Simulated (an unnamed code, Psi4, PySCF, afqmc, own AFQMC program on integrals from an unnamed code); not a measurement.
# BHO2: results and run times by method

BHO2 has 4 atoms, and is taken here with a charge of +1 and with spin multiplicity 2.

Neighbour distances: B–O 1.21 to 1.32 Å, O–H 0.96 Å. Single points, run with the unnamed code. Settings: unrestricted. Each one ran with 1 thread of an Arm Neoverse V1.

| Method | Basis | Energy (hartree) | Correlation energy (hartree) | Wall time | Notes |
| --- | --- | --- | --- | --- | --- |
| BLYP | def2-TZVPP (107 functions) | −175.59915 | – | 7.8 s |  |
| PBE | def2-TZVPP (107 functions) | −175.42166 | – | 7.8 s |  |
| r²SCAN | def2-TZVPP (107 functions) | −175.52712 | – | 15 s |  |
| HF | def2-TZVPP (107 functions) | −174.76589 | – | 5.7 s |  |
| B3LYP | def2-TZVPP (107 functions) | −175.61779 | – | 11 s |  |
| HSE06 | def2-TZVPP (107 functions) | −175.40887 | – | 11 s |  |
| ωB97M-V | def2-TZVPP (107 functions) | −175.56301 | – | 78 s |  |
| B2PLYP | def2-TZVPP (107 functions) | −175.49404 | – | 19 s | 3 frozen orbitals |
| MP2 | def2-TZVPP (107 functions) | −175.24925 | −0.48337 | 7.5 s | 3 frozen orbitals |
| RPA@PBE | def2-TZVPP (107 functions) | −175.51768 | −0.81411 | 14 s | 3 frozen orbitals |
| CCSD(T) | def2-TZVPP (107 functions) | −175.28615 | −0.52026 | 86 s | 3 frozen orbitals |
| CCSDT | STO-3G (16 functions) | −172.57500 | −0.16358 | 1.2 s | 3 frozen orbitals |
| CCSDT(Q) | STO-3G (16 functions) | −172.57536 | −0.16394 | 1.5 s | 3 frozen orbitals |
| CCSDTQ | STO-3G (16 functions) | −172.57507 | −0.16365 | 61 s | 3 frozen orbitals |
| full CI | STO-3G (16 functions) | −172.57508 | – | 35 s | 3 frozen orbitals |

No ratio to PBE/def2-TZVPP is drawn for the higher levels, because of different settings or searches for a lower state. MP2/def2-TZVPP gives 93 % of the correlation energy of CCSD(T)/def2-TZVPP. The T1 diagnostic reaches 0.048, so coupled cluster is less dependable here than usual.

The geometry is the same as above. Single points, computed with Psi4 1.11. Settings: def2-TZVPP (107 functions); unrestricted.

| Method | Energy (hartree) | Correlation energy (hartree) | Notes |
| --- | --- | --- | --- |
| PBE | −175.42166 | – |  |
| r²SCAN | −175.52712 | – | also forces |
| HF | −174.76589 | – |  |
| HSE06 | −175.43402 | – |  |
| DSD-PBEP86 | −175.33334 | – | 3 frozen orbitals |
| MP2 | −175.24925 | −0.48337 | 3 frozen orbitals |
| MP3 | −175.25995 | −0.49407 | 3 frozen orbitals |
| CCSD | −175.26722 | −0.50133 | 3 frozen orbitals |

MP2 gives 96 % of the correlation energy of CCSD. The T1 diagnostic reaches 0.046, so coupled cluster is less dependable here than usual.

Neighbour distances: B–O 1.21 to 1.32 Å, O–H 0.96 Å. The geometry need not be a minimum. Single point, computed with afqmc (an in-house AFQMC program). Settings: def2-TZVP (99 functions); unrestricted; 15 correlated electrons; integrals made beforehand. AFQMC/CISD (phaseless, with the CISD trial state; statistical error 0.32 millihartree) result: energy −175.28417 hartree.

Neighbour distances: B–O 1.21 to 1.32 Å, O–H 0.96 Å. Single points, computed with PySCF 2.14.0. Settings: STO-3G (16 functions); unrestricted.

| Method | Energy (hartree) | Correlation energy (hartree) | Notes |
| --- | --- | --- | --- |
| PBE | −173.02765 | – |  |
| r²SCAN | −173.15491 | – |  |
| HF | −172.41142 | – |  |
| B3LYP | −173.20815 | – |  |
| B2PLYP | −172.99726 | – | 3 frozen orbitals |
| MP2 | −172.53354 | −0.12213 | 3 frozen orbitals |
| CISD | −172.55523 | −0.14381 | 3 frozen orbitals |
| CCSD(T) | −172.57398 | −0.16257 | 3 frozen orbitals |
| CCSDT | −172.57500 | −0.16358 | 3 frozen orbitals |

CCSDT lies 1.02 millihartree below CCSD(T). The T1 diagnostic reaches 0.050, so coupled cluster is less dependable here than usual.

The AFQMC/CISD/def2-TZVP run was launched with `afqmc ham --method phaseless --trial cisd --walkers 1000 --populations 20 --least-time 60 --time-step 0.005 --steps-per-block 50 --equilibration-blocks 28 --max-blocks 4000 --target-error 0.00023 --factor-cut 1e-05 --start spin_pure --seed 623 --release-times 0.24,0.51,0.99,1.5 --release-step 0.03 --release-every 4 --taylor-order 6`.

Each time is the wall time of a single run on a host shared with other jobs, which makes it rough. The unnamed code was a development build of December 2026, and later builds may differ in speed. Unless noted, its times include a search for a lower state from other starts. Results belong to these settings; their convergence is not shown here.
